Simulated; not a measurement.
# CH3AlBN at 6 levels of theory: results, times and hardware

CH3AlBN has 7 atoms, and is taken here as neutral and with spin multiplicity 1. A run at the CCSD(T)/def2-TZVPP level (177 basis functions) took 47 s, on 2 threads of an Intel Xeon Platinum 8259CL (Cascade Lake). Every run below took under a minute.

Neighbour distances include: Al–B 2.16 Å, C–N 1.38 Å, B–C 1.42 Å, N–H 1.01 Å. Single points, computed with an electronic-structure code. Settings: def2-TZVPP (177 functions). Each run used 2 threads of an Intel Xeon Platinum 8259CL (Cascade Lake).

| Method | Energy (hartree) | Correlation energy (hartree) | HOMO–LUMO gap (eV) | Wall time | Notes |
| --- | --- | --- | --- | --- | --- |
| PBE-D4 | −361.58888 | – | – | 3.7 s |  |
| r²SCAN-D4 | −361.77108 | – | – | 8.0 s |  |
| B3LYP-D4 | −361.91627 | – | – | 4.5 s |  |
| PBE0-D4 | −361.61681 | – | 2.74 | 4.7 s |  |
| ωB97M-V | −361.81061 | – | – | 13 s |  |
| CCSD(T) | −361.17328 | −0.57049 | – | 47 s | 8 frozen orbitals |

At the same numerical settings on the same kind of machine, r²SCAN-D4 took about 2.2 times as long as PBE-D4, ωB97M-V about 3.4 times and CCSD(T) about 13 times.

The CCSD(T) run was launched with `dft run in.yaml --threads 2 --pin off --events-out ev --progress --plain --max-ram 4352MiB`.

Each time is the wall time of a single run on a host shared with other jobs, which makes it rough. The times of the program are those of a development build of December 2026. Unless noted, its times include a search for a lower state from other starts. The results hold for the settings shown, and need not be converged.
